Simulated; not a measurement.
ZrS2 at 2 levels of theory: results, times and hardware

The system is a crystal of composition ZrS2. A run at the r²SCAN level (6 atoms, 12×12×4 k mesh) finished in 8.6 min, on 1 thread of an Intel Xeon at 2.5 GHz (Skylake/Cascade Lake). Every run below took under ten minutes.

Cell: 6 atoms, space group P-3m1, edges of 3.641, 3.641 and 12.110 Å, angles of 90°, 90° and 120°, 23.17 Å³ per atom. Single points with forces, stress, bands on a path, DOS, Bader charges, populations and fields on a grid, run with an electronic-structure code. Settings: a 12×12×4 k mesh; no spin polarisation. Hardware for each run: 1 thread of an Intel Xeon at 2.5 GHz (Skylake/Cascade Lake).

Method      Basis        Gap (eV)  Pressure (GPa)  Largest force (eV/Å)  Wall time
PBE-D3(BJ)  PAW, 420 eV  0.68      0.0             0.001                 6.5 min
r²SCAN      PAW, 500 eV  0.98      2.2             0.115                 8.6 min

No ratio is drawn from the two times, since the runs differ in settings.

The r²SCAN run was launched with:
    dft run input.yaml --threads 1 --pin off --max-ram 2560MiB --backend cpu --events-out ev --progress --plain --runs-dir out

Each time is the wall time of a single run on a host shared with other jobs, which makes it rough. The program was a development build of December 2026, and later builds may differ in speed. Gaps are read on the k mesh, which can miss the band edges. The results hold for the settings shown, and need not be converged.
